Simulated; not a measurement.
# CH5SeSi at 11 levels of theory: results, times and hardware

CH5SeSi (SMILES C[SiH2][Se]) has 8 atoms, and is taken here as neutral and with spin multiplicity 2. A run at the CCSD(T)/def2-TZVPP level (191 basis functions) finished in 3.7 min, on 4 threads of an Arm Neoverse V1.

Neighbour distances: Si–Se 2.27 Å, Si–C 1.86 Å, Si–H 1.49 Å, C–H 1.09 Å. Single points, computed with an electronic-structure code. Settings: unrestricted. Each run used 4 threads of an Arm Neoverse V1.

| Method | Basis | Energy (hartree) | Correlation energy (hartree) | Dipole (D) | Wall time | Notes |
| --- | --- | --- | --- | --- | --- | --- |
| BLYP-D4 | def2-TZVPP (191 functions) | −2732.20448 | – | – | 7.5 s |  |
| revPBE-D4 | def2-TZVPP (191 functions) | −2731.93268 | – | – | 8.5 s |  |
| B97M-V | def2-TZVPP (191 functions) | −2731.67772 | – | – | 36 s |  |
| r²SCAN-D4 | def2-TZVPP (191 functions) | −2732.12611 | – | 1.69 | 24 s | also forces |
| BHLYP-D4 | def2-TZVPP (191 functions) | −2732.16179 | – | – | 12 s |  |
| HSE06-D4 | def2-TZVPP (191 functions) | −2731.72931 | – | – | 14 s |  |
| PBE0-D4 | def2-TZVPP (191 functions) | −2731.73600 | – | – | 11 s |  |
| B2PLYP | def2-TZVPP (191 functions) | −2731.64677 | – | – | 16 s | 15 frozen orbitals |
| MP2 | def2-QZVPP (366 functions) | −2730.53438 | −0.86749 | – | 52 s | 15 frozen orbitals |
| RPA@PBE | def2-TZVPP (191 functions) | −2730.49723 | −0.93537 | – | 11 s | 15 frozen orbitals |
| CCSD(T) | def2-TZVPP (191 functions) | −2730.21496 | −0.60647 | – | 3.7 min | 15 frozen orbitals |

No ratio to BLYP-D4/def2-TZVPP is drawn for the higher levels, because of different settings or searches for a lower state.

The CCSD(T)/def2-TZVPP run was launched with `dft run in.yaml --threads 4 --pin off --events-out ev --progress --plain --max-ram 10444MiB`.

Each time is the wall time of a single run on a host shared with other jobs, which makes it rough. The times of the program are those of a development build of December 2026. Unless noted, its times include a search for a lower state from other starts. Results belong to these settings; their convergence is not shown here.
